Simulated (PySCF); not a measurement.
# C2H6GeO2S at 2 levels of theory: results, times and hardware

C2H6GeO2S (SMILES C[S][GeH2][C](=O)O) has 12 atoms, and is taken here as neutral and with spin multiplicity 1. An NMR calculation at the PBE0/pcSseg-1 level (163 basis functions) took 19 s in PySCF, on 1 thread of an Arm Neoverse V1. Every run below took under a minute.

Neighbour distances include: Ge–S 2.21 Å, Ge–C 2.00 Å, C–S 1.83 Å, C–O 1.20 to 1.33 Å. NMR calculations, run with PySCF 2.14.0 (with in-house routines). Settings: pcSseg-1 (163 functions); density fitting. Hardware for each run: 1 thread of an Arm Neoverse V1.

| Method | Mean C shielding (ppm) | Mean H shielding (ppm) | HOMO–LUMO gap (eV) | Wall time | Notes |
| --- | --- | --- | --- | --- | --- |
| PW91 | 85.0 | 27.73 | 3.83 | 25 s |  |
| PBE0 | 89.1 | 27.84 | 6.05 | 19 s | also field gradients |

No cost ratio is given, since the runs differ in settings.

Times are wall-clock times, each measured once on a host shared with other jobs, which makes it rough. Results belong to these settings; their convergence is not shown here.
